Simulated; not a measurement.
# How long does r²SCAN take for CaNbO3?

The system is a crystal of composition CaNbO3. A run at the r²SCAN level (10 atoms, 6×6×8 k mesh) finished in 21 s, on 1 thread of an Intel Xeon Gold 6455B (Sapphire Rapids). Every run below took under five minutes.

Cell: 10 atoms, space group P4/mbm, edges of 5.573, 5.573 and 4.050 Å, angles of 90°, 12.58 Å³ per atom. Single points with forces and stress, computed with an electronic-structure code. Settings: a 6×6×8 k mesh; no spin polarisation. Each one ran with 1 thread of an Intel Xeon Gold 6455B (Sapphire Rapids).

| Method | Basis | Gap (eV) | Pressure (GPa) | Largest force (eV/Å) | Wall time | Notes |
| --- | --- | --- | --- | --- | --- | --- |
| PBE | PAW, 420 eV | none | 0.0 | 0.000 | 97 s | also bands on a path, DOS, Bader charges and populations |
| r²SCAN | PAW, 500 eV | none | −3.5 | 0.037 | 21 s |  |

No cost ratio is given, since the runs differ in settings.

The r²SCAN run was launched with `dft run input.yaml --threads 1 --pin off --max-ram 2560MiB --backend cpu --events-out ev --progress --plain --runs-dir out`.

Times are wall-clock times, each measured once on a host shared with other jobs, which makes it rough. The program was a development build of December 2026, and later builds may differ in speed. Results belong to these settings; their convergence is not shown here.
